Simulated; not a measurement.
# The cost of calculations on C3H3B

C3H3B (SMILES B[C]=C=[CH+]) has 7 atoms, and is taken here with a charge of +1 and with spin multiplicity 2. A run at the r²SCAN-D4/def2-SVP level (71 basis functions) needed 5.4 s, on 1 thread of an AMD EPYC (Zen 3). Every run below took under ten seconds.

Neighbour distances: C–C 1.24 to 1.31 Å, B–C 1.42 Å, C–H 1.06 Å, B–H 1.17 Å. Single points, run with an electronic-structure code. Settings: unrestricted. Each run used 1 thread of an AMD EPYC (Zen 3).
- r²SCAN-D4 (def2-SVP, 71 functions; no search from other starts): 5.4 s; energy −140.28920 hartree
- HF (STO-3G, 23 functions): 0.85 s; energy −137.91551 hartree

No cost ratio is given, since the runs differ in settings. ⟨S²⟩ of the unrestricted determinant reaches 1.08, against 0.75 for a pure spin state.

The r²SCAN-D4/def2-SVP run was launched with `dft run input.yaml --threads 1 --pin off --max-ram 2610MiB --events-out events.jsonl --progress --plain --runs-dir runs`.

Times are wall-clock times, each measured once on a host shared with other jobs, which makes it rough. The times of the program are those of a development build of December 2026. Unless noted, its times include a search for a lower state from other starts. The results hold for the settings shown, and need not be converged.
